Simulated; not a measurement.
# What HF and r²SCAN cost for C2H2BLi

C2H2BLi (SMILES [LiH-][B]C#C) has 6 atoms, and is taken here with a charge of −1 and with spin multiplicity 2. A run at the r²SCAN-D4/def2-SVPD level (88 basis functions) needed 6.6 s, on 2 threads of an Intel Xeon at 2.5 GHz (Skylake/Cascade Lake). Every run below took under ten seconds.

Neighbour distances include: C–C 1.25 Å, B–C 1.44 Å, Li–B 2.12 Å, C–H 1.07 Å. Single points, run with an electronic-structure code. Settings: unrestricted. Each one ran with 2 threads of an Intel Xeon at 2.5 GHz (Skylake/Cascade Lake).

| Method | Basis | Energy (hartree) | Wall time | Notes |
| --- | --- | --- | --- | --- |
| r²SCAN-D4 | def2-SVPD (88 functions) | −109.47890 | 6.6 s | no search from other starts |
| HF | STO-3G (22 functions) | −107.40516 | 1.1 s |  |

No cost ratio is given, since the runs differ in settings. The highest filled level lies above zero in at least one run, where the extra charge is then held only by the finite basis. ⟨S²⟩ of the unrestricted determinant reaches 1.23, against 0.75 for a pure spin state.

The r²SCAN-D4/def2-SVPD run was launched with `dft run input.yaml --threads 2 --pin off --max-ram 4350MiB --events-out events.jsonl --progress --plain --runs-dir runs`.

Times are wall-clock times, each measured once on a host shared with other jobs, which makes it rough. The program was a development build of December 2026, and later builds may differ in speed. Unless noted, its times include a search for a lower state from other starts. The results hold for the settings shown, and need not be converged.
